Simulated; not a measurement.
# The cost of calculations on C3H7GaSi

C3H7GaSi (SMILES C#CC[SiH2][GaH2]) has 12 atoms, and is taken here as neutral and with spin multiplicity 1. A run at the CCSD(T)/def2-TZVPP level (281 basis functions) finished in 86 s, on 4 threads of an AMD EPYC 9R45 (Zen 5). Every run below took under five minutes.

Neighbour distances include: Ga–Si 2.43 Å, Si–C 1.94 Å, C–C 1.21 to 1.44 Å, Ga–H 1.57 Å. Single points, computed with an electronic-structure code. Each one ran with 4 threads of an AMD EPYC 9R45 (Zen 5).

| Method | Basis | Energy (hartree) | Correlation energy (hartree) | HOMO–LUMO gap (eV) | Dipole (D) | Wall time | Notes |
| --- | --- | --- | --- | --- | --- | --- | --- |
| LDA | def2-TZVPP (281 functions) | −2327.53976 | – | 4.11 | – | 0.80 s |  |
| BLYP-D4 | def2-TZVPP (281 functions) | −2332.87705 | – | 4.24 | – | 1.2 s |  |
| B97M-V | def2-TZVPP (281 functions) | −2332.41482 | – | 4.75 | – | 4.1 s |  |
| r²SCAN-D4 | def2-TZVPP (281 functions) | −2332.74054 | – | 4.76 | 2.13 | 2.4 s | also forces |
| HSE06-D4 | def2-TZVPP (281 functions) | −2332.31854 | – | 5.38 | – | 1.9 s |  |
| LC-ωPBE | def2-TZVPP (281 functions) | −2332.41974 | – | 10.77 | – | 1.6 s |  |
| PBE0-D4 | def2-TZVPP (281 functions) | −2332.33380 | – | 6.14 | – | 1.8 s |  |
| B2PLYP | def2-TZVPP (281 functions) | −2332.25064 | – | – | – | 3.2 s | 17 frozen orbitals |
| MP2 | def2-QZVPP (540 functions) | −2331.01194 | −1.12484 | – | – | 13 s | 17 frozen orbitals |
| RPA@PBE | def2-TZVPP (281 functions) | −2331.15806 | −1.40034 | – | – | 2.6 s | 17 frozen orbitals |
| CCSD(T) | def2-TZVPP (281 functions) | −2330.75142 | −0.91830 | – | – | 86 s | 17 frozen orbitals |

On like hardware and at like settings, B2PLYP/def2-TZVPP took about 2.7 times as long as BLYP-D4/def2-TZVPP, RPA@PBE/def2-TZVPP about 2.2 times and CCSD(T)/def2-TZVPP about 72 times. No ratio to BLYP-D4/def2-TZVPP is drawn for r²SCAN-D4/def2-TZVPP or MP2/def2-QZVPP, since the runs differ in settings.

The CCSD(T)/def2-TZVPP run was launched with `dft run in.yaml --threads 4 --pin off --events-out ev --progress --plain --max-ram 10444MiB`.

Each time is the wall time of a single run on a shared host, where other jobs can slow it. The program was a development build of December 2026, and later builds may differ in speed. Unless noted, its times include a search for a lower state from other starts. The results hold for the settings shown, and need not be converged.
